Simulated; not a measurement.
# C2H10AlN: results and run times by method

C2H10AlN has 14 atoms, and is taken here as neutral and with spin multiplicity 1. A run at the CCSD(T)/def2-TZVPP level (275 basis functions) finished in 1.8 min, on 4 threads of an Arm Neoverse V2. Every run below took under five minutes.

Neighbour distances include: Al–N 2.08 Å, Al–C 1.98 Å, Al–H 1.61 Å, N–H 1.01 Å. The geometry need not be a minimum. Single points, computed with an electronic-structure code. Each one ran with 4 threads of an Arm Neoverse V2.

| Method | Basis | Energy (hartree) | Correlation energy (hartree) | HOMO–LUMO gap (eV) | Wall time | Notes |
| --- | --- | --- | --- | --- | --- | --- |
| LDA | def2-TZVPP (275 functions) | −377.19427 | – | – | 1.0 s |  |
| PBE-D4 | def2-TZVPP (275 functions) | −379.18720 | – | – | 1.6 s |  |
| B97M-V | def2-TZVPP (275 functions) | −379.45414 | – | – | 6.5 s |  |
| r²SCAN-D4 | def2-TZVPP (275 functions) | −379.40462 | – | – | 2.9 s |  |
| HF | STO-3G (34 functions) | −373.43829 | – | – | 0.10 s |  |
| B3LYP-D4 | def2-TZVPP (275 functions) | −379.56536 | – | – | 1.9 s |  |
| PBE0-D4 | def2-TZVPP (275 functions) | −379.23619 | – | 6.82 | 2.2 s |  |
| ωB97M-V | def2-TZVPP (275 functions) | −379.40936 | – | – | 6.5 s |  |
| PBE-QIDH | def2-TZVPP (275 functions) | −379.12718 | – | – | 4.1 s | 8 frozen orbitals |
| MP2 | def2-QZVPP (541 functions) | −378.77239 | −0.73349 | – | 19 s | 8 frozen orbitals |
| RPA@PBE | def2-TZVPP (275 functions) | −379.17718 | −1.19283 | – | 4.4 s | 8 frozen orbitals |
| CCSD(T) | def2-TZVPP (275 functions) | −378.79213 | −0.76733 | – | 1.8 min | 8 frozen orbitals |

With matching settings and hardware, PBE-QIDH/def2-TZVPP took about 2.5 times as long as PBE-D4/def2-TZVPP, RPA@PBE/def2-TZVPP about 2.7 times and CCSD(T)/def2-TZVPP about 69 times. No ratio to PBE-D4/def2-TZVPP is drawn for MP2/def2-QZVPP, since the runs differ in settings.

The CCSD(T)/def2-TZVPP run was launched with `dft run in.yaml --threads 4 --pin off --events-out ev --progress --plain --max-ram 9574MiB`.

Times are wall-clock times, each measured once on a shared host, where other jobs can slow it. The times of the program are those of a development build of December 2026. Unless noted, its times include a search for a lower state from other starts. The results hold for the settings shown, and need not be converged.
